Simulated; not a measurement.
# AlNH7OF: results and run times by method

AlNH7OF has 11 atoms, and is taken here as neutral and with spin multiplicity 1. A geometry optimisation at the PBE0/def2-SVP level (95 basis functions) finished in 29 s, on 2 threads of an Intel Xeon Platinum 8488C (Sapphire Rapids). Every run below took under a minute.

Neighbour distances at the start: Al–F 1.74 Å, Al–H 1.58 Å, O–H 0.96 to 0.97 Å, N–H 1.02 Å. No bond of normal length joins AlH2F, H2O and NH3, which come within 2.14 Å. Geometry optimisation, run with an electronic-structure code. Settings: def2-SVP (95 functions). PBE0 took 29 s on 2 threads of an Intel Xeon Platinum 8488C (Sapphire Rapids). Result: energy −475.95690 hartree, dipole 6.21 D.

Neighbour distances at the start: Al–F 1.75 Å, Al–H 1.59 Å, O–H 0.98 Å, N–H 1.03 Å. No bond of normal length joins AlH2F, NH3 and H2O, which come within 2.17 Å. Geometry optimisation, computed with an electronic-structure code. Settings: def2-SVP (95 functions). PBE-D4 took 23 s on 2 threads of an AMD EPYC 7R43 (Zen 3). Result: energy −475.92597 hartree, dipole 4.17 D.

The PBE0 run was launched with `dft run input.yaml --threads 2 --pin off --max-ram 3072MiB --backend cpu --events-out ev --progress --plain --runs-dir out`.

Each time is the wall time of a single run on a host shared with other jobs, which makes it rough. The program was a development build of December 2026, and later builds may differ in speed. Unless noted, its times include a search for a lower state from other starts. The results hold for the settings shown, and need not be converged.
